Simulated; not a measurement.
# La6: results and run times by method

La6 has 6 atoms, and is taken here as neutral and with spin multiplicity 3, which need not be its ground state. A run at the MP2/def2-TZVP level (240 basis functions) needed 63 s, on 4 threads of an Intel Xeon Platinum 8259CL (Cascade Lake), building on an earlier run.

Neighbour distances: La–La 3.30 to 4.09 Å. Single points, computed with an electronic-structure code. Settings: def2-TZVP (240 functions); unrestricted; no search from other starts; core potential; started from an earlier run. Each run used 4 threads of an Intel Xeon Platinum 8259CL (Cascade Lake).

| Method | Energy (hartree) | Correlation energy (hartree) | Wall time | Notes |
| --- | --- | --- | --- | --- |
| LDA | −189.00129 | – | 30 s |  |
| PBE-D4 | −189.48969 | – | 55 s |  |
| r²SCAN-D4 | −189.41820 | – | 2.2 min |  |
| PBE0-D4 | −189.31113 | – | 2.1 min |  |
| PBE-QIDH | −188.85250 | – | 3.5 min | no frozen orbitals |
| MP2 | −188.01686 | −1.38921 | 63 s | no frozen orbitals |

No ratio to PBE-D4 is drawn for the higher levels, because of a start from an earlier run. ⟨S²⟩ of the unrestricted determinant reaches 6.15, against 2.00 for a pure spin state.

The MP2 run was launched with `dft run in.yaml --threads 4 --pin off --events-out ev --progress --plain --max-ram 4787MiB`.

Each time is the wall time of a single run on a host shared with other jobs, which makes it rough. The times of the program are those of a development build of December 2026. The results hold for the settings shown, and need not be converged.
